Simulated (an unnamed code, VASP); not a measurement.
# The cost of calculations on Sr3MoP4

The system is a crystal of composition Sr3MoP4. A relaxation of cell and atoms at the r²SCAN+rVV10 level (8 atoms, 6×6×6 k mesh) finished in 3.2 h in VASP, with 1 MPI rank on an Intel Xeon (Emerald Rapids).

Starting cell: 8 atoms, space group I-42m, edges of 7.592 Å, angles of 129°, 129° and 75.1°, 32.19 Å³ per atom. Relaxation of cell and atoms, run with VASP 6.6.1. Settings: plane waves to 550 eV with PAW (Mo_sv, P, Sr_sv); a 6×6×6 k mesh; no spin polarisation. r²SCAN+rVV10 took 3.2 h with 1 MPI rank on an Intel Xeon (Emerald Rapids). Result: relaxed volume 32.90 Å³/atom, gap 0.59 eV.

The time of r²SCAN+rVV10 includes a first relaxation with PBE, which took 33 min.

Starting cell: 8 atoms, space group P1, edges of 7.574, 7.509 and 7.570 Å, angles of 128.2°, 128.8° and 75.3°, 32.14 Å³ per atom. Relaxation of cell and atoms, run with the unnamed code. Settings: plane waves to 420 eV with PAW; a 4×4×4 k mesh; no spin polarisation; PBEsol. Result: relaxed volume 32.16 Å³/atom, gap 0.36 eV.

Each step of the r²SCAN+rVV10 run was launched with `mpirun -np 1 vasp_std > vasp.out`.

Each time is the wall time of a single run on a host shared with other jobs, which makes it rough. Gaps are read on the k mesh, which can miss the band edges. Results belong to these settings; their convergence is not shown here.
